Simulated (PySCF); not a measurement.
# What BP86 and BHandHLYP cost for C8H11F3

C8H11F3 (SMILES FC(F)(F)C1C=CCCCC1) has 22 atoms, and is taken here as neutral and with spin multiplicity 1. An NMR calculation at the BHandHLYP/6-31G* level (176 basis functions) needed 65 s in PySCF, on 1 thread of an Arm Neoverse N1. Every run below took under five minutes.

Neighbour distances: C–F 1.34 Å, C–C 1.33 to 1.54 Å, C–H 1.09 to 1.10 Å. NMR calculation, run with PySCF 2.14.0 (with in-house routines). Settings: 6-31G* (176 functions); density fitting. BHandHLYP took 65 s on 1 thread of an Arm Neoverse N1. Result: mean C shielding 129.7 ppm, mean H shielding 29.75 ppm, HOMO–LUMO gap 9.91 eV.

The geometry is the same as above. Single point, computed with PySCF 2.14.0 (with in-house routines). Settings: 6-31G* (176 functions); density fitting. BP86 took 58 s on 1 thread of an Arm Neoverse N1. Result: energy −610.96382 hartree, HOMO–LUMO gap 5.48 eV, dipole 2.21 D.

Each time is the wall time of a single run on a shared host, where other jobs can slow it. The results hold for the settings shown, and need not be converged.
